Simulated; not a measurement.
# What LDA and CCSD(T) cost for C3H4FI

C3H4FI (SMILES CC(I)=CF) has 9 atoms, and is taken here as neutral and with spin multiplicity 1. A run at the CCSD(T)/def2-TZVPP level (230 basis functions) took 5.7 min, on 4 threads of an Arm Neoverse N1. Every run below took under ten minutes.

Neighbour distances: C–I 2.09 Å, C–F 1.34 Å, C–C 1.32 to 1.49 Å, C–H 1.08 to 1.09 Å. Single points, computed with an electronic-structure code. Settings: core potential. Each run used 4 threads of an Arm Neoverse N1.

| Method | Basis | Energy (hartree) | Correlation energy (hartree) | HOMO–LUMO gap (eV) | Dipole (D) | Wall time | Notes |
| --- | --- | --- | --- | --- | --- | --- | --- |
| LDA | def2-TZVPP (230 functions) | −512.20170 | – | 3.92 | – | 1.9 s |  |
| BLYP-D4 | def2-TZVPP (230 functions) | −514.23741 | – | 3.92 | – | 3.2 s |  |
| B97M-V | def2-TZVPP (230 functions) | −514.28984 | – | 4.51 | – | 14 s |  |
| r²SCAN-D4 | def2-TZVPP (230 functions) | −514.34254 | – | 4.40 | 0.50 | 7.5 s | also forces |
| HSE06-D4 | def2-TZVPP (230 functions) | −514.10575 | – | 5.25 | – | 4.9 s |  |
| PBE0-D4 | def2-TZVPP (230 functions) | −514.11849 | – | 6.02 | – | 4.2 s |  |
| ωB97X-V | def2-TZVPP (230 functions) | −514.25676 | – | 10.39 | – | 12 s |  |
| B2PLYP | def2-TZVPP (230 functions) | −514.00982 | – | – | – | 9.0 s | 8 frozen orbitals |
| MP2 | def2-QZVPP (430 functions) | −513.56309 | −1.46619 | – | – | 33 s | 8 frozen orbitals |
| RPA@PBE | def2-TZVPP (230 functions) | −513.82092 | −1.78950 | – | – | 9.5 s | 8 frozen orbitals |
| CCSD(T) | def2-TZVPP (230 functions) | −513.36031 | −1.27429 | – | – | 5.7 min | 8 frozen orbitals |

At the same numerical settings on the same kind of machine, B2PLYP/def2-TZVPP took about 4.9 times as long as LDA/def2-TZVPP, RPA@PBE/def2-TZVPP about 5.1 times and CCSD(T)/def2-TZVPP about 180 times. No ratio to LDA/def2-TZVPP is drawn for r²SCAN-D4/def2-TZVPP or MP2/def2-QZVPP, since the runs differ in settings.

The CCSD(T)/def2-TZVPP run was launched with `dft run in.yaml --threads 4 --pin off --events-out ev --progress --plain --max-ram 10444MiB`.

Times are wall-clock times, each measured once on a host shared with other jobs, which makes it rough. The program was a development build of December 2026, and later builds may differ in speed. Unless noted, its times include a search for a lower state from other starts. Results belong to these settings; their convergence is not shown here.
